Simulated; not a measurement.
# What PBE and CCSD(T) cost for Pb2O

Pb2O has 3 atoms, and is taken here as neutral and with spin multiplicity 3, which need not be its ground state. A run at the CCSD(T)/def2-TZVPP level (131 basis functions) took 27 s, on 4 threads of an Arm Neoverse V2, building on an earlier run. Every run below took under a minute.

Neighbour distances: Pb–Pb 2.99 Å, Pb–O 2.11 Å. Single points, computed with an electronic-structure code. Settings: unrestricted; no search from other starts; core potential; started from an earlier run. Each run used 4 threads of an Arm Neoverse V2.

| Method | Basis | Energy (hartree) | Correlation energy (hartree) | Wall time | Notes |
| --- | --- | --- | --- | --- | --- |
| PBE-D4 | def2-TZVP (131 functions) | −461.02121 | – | 1.4 s |  |
| B97M-V | def2-TZVP (131 functions) | −460.99118 | – | 5.5 s |  |
| r²SCAN-D4 | def2-TZVP (131 functions) | −461.17111 | – | 3.5 s |  |
| B3LYP-D4 | def2-TZVP (131 functions) | −461.16133 | – | 1.9 s |  |
| PBE0-D4 | def2-TZVP (131 functions) | −460.93926 | – | 2.0 s |  |
| r²SCANh-D4 | def2-TZVP (131 functions) | −461.11382 | – | 3.7 s |  |
| B2PLYP | def2-TZVP (131 functions) | −460.52424 | – | 3.5 s | 9 frozen orbitals |
| MP2 | def2-TZVP (131 functions) | −459.58546 | −1.02172 | 3.9 s | 9 frozen orbitals |
| RPA@PBE | def2-TZVP (131 functions) | −459.83795 | −1.33415 | 2.9 s | 9 frozen orbitals |
| CCSD(T) | def2-TZVPP (131 functions) | −459.55228 | −0.98854 | 27 s | 9 frozen orbitals |

No ratio to PBE-D4/def2-TZVP is drawn for the higher levels, because of different settings or a start from an earlier run.

The CCSD(T)/def2-TZVPP run was launched with `dft run in.yaml --threads 4 --pin off --events-out ev --progress --plain --max-ram 3916MiB`.

Times are wall-clock times, each measured once on a shared host, where other jobs can slow it. The times of the program are those of a development build of December 2026. The results hold for the settings shown, and need not be converged.
